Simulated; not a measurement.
Timings for CH5BClFSi: PBE, CCSD(T) and more

CH5BClFSi (SMILES C[SiH2]B(F)Cl) has 10 atoms, and is taken here as neutral and with spin multiplicity 1. A run at the CCSD(T)/def2-TZVPP level (247 basis functions) took 2.2 min, on 4 threads of an Arm Neoverse V1. Every run below took under five minutes.

Neighbour distances include: B–Cl 1.76 Å, Si–C 1.87 Å, B–Si 2.03 Å, B–F 1.32 Å. Single points, computed with an electronic-structure code. Hardware for each run: 4 threads of an Arm Neoverse V1.

Method     Basis                       Energy (hartree)  Correlation energy (hartree)  HOMO–LUMO gap (eV)  Dipole (D)  Wall time  Notes
PBE-D4     def2-TZVPP (247 functions)  −915.16286        –                             4.61                1.34        2.4 s      also forces
r²SCAN-D4  def2-TZVPP (247 functions)  −915.55353        –                             5.15                1.40        4.7 s      also forces
B3LYP-D4   def2-TZVPP (247 functions)  −915.74931        –                             6.46                1.41        4.5 s      also forces
PBE0-D4    def2-TZVPP (247 functions)  −915.24290        –                             6.84                –           2.8 s
ωB97X-V    def2-TZVPP (247 functions)  −915.52813        –                             11.44               –           7.5 s
B2PLYP     def2-TZVPP (247 functions)  −915.32285        –                             –                   –           5.0 s      13 frozen orbitals
MP2        def2-QZVPP (461 functions)  −914.46278        −0.90360                      –                   –           19 s       13 frozen orbitals
CCSD(T)    def2-TZVPP (247 functions)  −914.44939        −0.91912                      –                   –           2.2 min    13 frozen orbitals

With matching settings and hardware, r²SCAN-D4/def2-TZVPP took about 2.0 times as long as PBE-D4/def2-TZVPP, and B3LYP-D4/def2-TZVPP about 1.9 times. No ratio to PBE-D4/def2-TZVPP is drawn for the other higher levels, since the runs differ in settings.

The CCSD(T)/def2-TZVPP run was launched with:
    dft run in.yaml --threads 4 --pin off --events-out ev --progress --plain --max-ram 10444MiB

Times are wall-clock times, each measured once on a host shared with other jobs, which makes it rough. The program was a development build of December 2026, and later builds may differ in speed. Unless noted, its times include a search for a lower state from other starts. Results belong to these settings; their convergence is not shown here.
